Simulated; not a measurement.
The cost of calculations on CsBr3

The system is a crystal of composition CsBr3. A relaxation of cell and atoms at the r²SCAN level (4 atoms, 8×8×8 k mesh) took 1.7 min, on 1 thread of an Arm Neoverse V1.

Starting cell: 4 atoms, space group Pm-3m, edges of 5.428 Å, angles of 90°, 39.99 Å³ per atom. Relaxations of cell and atoms, run with an electronic-structure code. Settings: an 8×8×8 k mesh; no spin polarisation. Each one ran with 1 thread of an Arm Neoverse V1.

Method  Basis        Relaxed volume (Å³/atom)  Gap (eV)  Wall time
PBE     PAW, 420 eV  35.87                     none      48 s
r²SCAN  PAW, 500 eV  34.34                     none      1.7 min

No ratio is drawn from the two times, since the runs differ in settings.

The r²SCAN run was launched with:
    dft run input.yaml --threads 1 --pin off --max-ram 3072MiB --backend cpu --events-out ev --progress --plain --runs-dir out

Times are wall-clock times, each measured once on a host shared with other jobs, which makes it rough. The times of the program are those of a development build of December 2026. Results belong to these settings; their convergence is not shown here.
